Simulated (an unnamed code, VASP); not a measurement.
# The cost of calculations on PbSO3

The system is a crystal of composition PbSO3. A relaxation of cell and atoms at the r²SCAN+rVV10 level (10 atoms, 6×6×6 k mesh) needed 19 s in the unnamed code, on 4 threads of an Arm Neoverse V1.

Starting cell: 10 atoms, space group Pm-3m, edges of 5.481 Å, angles of 60°, 11.64 Å³ per atom. Relaxation of cell and atoms, run with the unnamed code. Further output: fields on a grid. Settings: plane waves to 500 eV with PAW; a 6×6×6 k mesh; no spin polarisation. r²SCAN+rVV10 took 19 s on 4 threads of an Arm Neoverse V1. Result: relaxed volume 11.72 Å³/atom, no gap.

The cell is the same as at the start above. Single point, computed with VASP 6.6.1. Settings: plane waves to 600 eV with PAW (O, Pb_d, S); a 4×4×4 k mesh; no spin polarisation; PBEsol with 1 MPI rank on an Intel Xeon (Emerald Rapids). Result: no gap, pressure −0.2 GPa.

The r²SCAN+rVV10 run was launched with `dft run input.yaml --threads 4 --pin off --max-ram 4608MiB --backend cpu --events-out ev --progress --plain --runs-dir out`.

Each time is the wall time of a single run on a shared host, where other jobs can slow it. The unnamed code was a development build of December 2026, and later builds may differ in speed. Results belong to these settings; their convergence is not shown here.
